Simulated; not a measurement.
# The cost of calculations on B9N9H24

B9N9H24 has 42 atoms, and is taken here as neutral and with spin multiplicity 3, which need not be its ground state. A run at the PBE0-D4/def2-TZVP level (702 basis functions) took 28 s, on one NVIDIA H100 GPU and 2 threads of an AMD EPYC 7R13 (Zen 3). Every run below took under a minute.

Neighbour distances: B–N 1.57 to 1.62 Å, N–H 1.03 Å, B–H 1.23 Å. Single points, computed with an electronic-structure code. Settings: def2-TZVP (702 functions); unrestricted; no search from other starts; density fitting. Each one ran with one NVIDIA H100 GPU and 2 threads of an AMD EPYC 7R13 (Zen 3).
- PBE-D4 (started from an earlier run): 19 s; energy −730.64115 hartree
- PBE0-D4: 28 s; energy −730.71775 hartree

No cost ratio is given, since the runs differ in settings.

The PBE0-D4 run was launched with `dft run in.yaml --threads 2 --pin off --events-out ev --progress --plain --max-ram 32768MiB --backend cuda --devices 0, --max-vram 18GiB`.

Each time is the wall time of a single run on a host shared with other jobs, which makes it rough. Other jobs may have used the GPU too. The program was a development build of December 2026, and later builds may differ in speed. The results hold for the settings shown, and need not be converged.
